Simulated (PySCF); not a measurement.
# Timings for C2HNO2: RPA@PBE and G₀W₀@PBE0

The system is C2HNO2 in a periodic box. A run at the G₀W₀@PBE0 level (6 atoms, 1×1×1 k mesh) took 25 s in PySCF, on 2 threads of an Intel Xeon at 2.7 GHz, building on an earlier run. Every run below took under a minute.

Cell: 6 atoms, edges of 12.000, 13.000 and 12.000 Å, angles of 90°. Single points, computed with PySCF 2.14.0. Settings: Gaussian basis cc-pvdz (all-electron); a 1×1×1 k mesh; no spin polarisation; integrals read from an earlier run. Each run used 2 threads of an Intel Xeon at 2.7 GHz.

| Method | Gap (eV) | Correlation energy (eV/atom) | Wall time | Notes |
| --- | --- | --- | --- | --- |
| RPA@PBE | – | −5.136 | 32 s | 5 frozen bands; time includes a second solve with a finite-size correction |
| G₀W₀@PBE0 | 12.97 | – | 25 s | 5 frozen bands |

No cost ratio is given, because of a start from an earlier run. The 12.97 eV of G₀W₀@PBE0 is a quasiparticle gap; its starting point has 7.90 eV.

The G₀W₀@PBE0 run was launched with `OMP_NUM_THREADS=2 python -u run.py > log`.

Times are wall-clock times, each measured once on a host shared with other jobs, which makes it rough. Gaps lie between the cell's highest filled and lowest empty level on the k mesh. The results hold for the settings shown, and need not be converged.
